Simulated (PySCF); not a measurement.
# What LC-ωPBE and M06-2X cost for C4H8NO

C4H8NO (SMILES C[CH]CC(N)=O) has 14 atoms, and is taken here as neutral and with spin multiplicity 2. A run at the M06-2X/def2-TZVP level (234 basis functions) finished in 49 s in PySCF, on 1 thread of an Arm Neoverse V2. Every run below took under a minute.

Neighbour distances include: C–O 1.21 Å, C–N 1.36 Å, C–C 1.48 to 1.52 Å, N–H 1.01 Å. Single points, run with PySCF 2.14.0 (with in-house routines). Settings: unrestricted; density fitting. Each one ran with 1 thread of an Arm Neoverse V2.
- LC-ωPBE (def2-SVPD, 187 functions): 24 s; energy −286.82016 hartree, dipole 3.93 D
- M06-2X (def2-TZVP, 234 functions): 49 s; energy −287.15841 hartree, dipole 3.82 D

No ratio is drawn from the two times, since the runs differ in settings.

Each time is the wall time of a single run on a shared host, where other jobs can slow it. The results hold for the settings shown, and need not be converged.
